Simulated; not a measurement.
# BeH: results and run times by method

BeH has 2 atoms, and is taken here as neutral and with spin multiplicity 4, which need not be its ground state. A run at the full CI/cc-pVQZ level (85 basis functions) finished in 4.3 s, on 1 thread of an Intel Xeon Platinum 8488C (Sapphire Rapids). Every run below took under a minute.

Neighbour distances: Be–H 1.36 Å. Single points, computed with an electronic-structure code. Hardware for each run: 1 thread of an Intel Xeon Platinum 8488C (Sapphire Rapids).

| Method | Basis | Energy (hartree) | Correlation energy (hartree) | Wall time | Notes |
| --- | --- | --- | --- | --- | --- |
| PBE | cc-pVQZ (85 functions) | −15.01064 | – | 0.90 s | unrestricted |
| r²SCAN | cc-pVQZ (85 functions) | −15.04031 | – | 1.6 s | unrestricted |
| HF | cc-pVQZ (85 functions) | −14.97334 | – | 0.21 s | unrestricted |
| HSE06 | cc-pVQZ (85 functions) | −15.01777 | – | 1.0 s | unrestricted |
| PBE0 | cc-pVQZ (85 functions) | −15.01953 | – | 0.66 s | unrestricted |
| ωB97M-V | cc-pVQZ (85 functions) | −15.01657 | – | 2.2 s | unrestricted |
| B2PLYP | cc-pVQZ (85 functions) | −15.01805 | – | 0.96 s | 1 frozen orbital; unrestricted |
| MP2 | 6-31G (11 functions) | −14.95622 | −0.00153 | 0.09 s | 1 frozen orbital; unrestricted |
| RPA@PBE | cc-pVQZ (85 functions) | −15.04204 | −0.07242 | 1.2 s | 1 frozen orbital; unrestricted |
| SC-NEVPT2(3,6) | aug-cc-pVDZ (32 functions) | −14.97936 | – | 0.54 s | frozen core; restricted open-shell; no search from other starts; also forces |
| CCSD(T) | cc-pVQZ (85 functions) | −14.98465 | −0.01130 | 1.8 s | 1 frozen orbital; unrestricted |
| CCSDT | cc-pVQZ (85 functions) | −14.98467 | −0.01133 | 18 s | 1 frozen orbital; unrestricted |
| full CI | cc-pVQZ (85 functions) | −14.98464 | – | 4.3 s | 1 frozen orbital; restricted open-shell |

No ratio to PBE/cc-pVQZ is drawn for the higher levels, because of different settings or searches for a lower state.

The full CI/cc-pVQZ run was launched with `dft run in.yaml --threads 1 --pin off --events-out ev --progress --plain --max-ram 2393MiB`.

Times are wall-clock times, each measured once on a shared host, where other jobs can slow it. The program was a development build of December 2026, and later builds may differ in speed. Unless noted, its times include a search for a lower state from other starts. The results hold for the settings shown, and need not be converged.
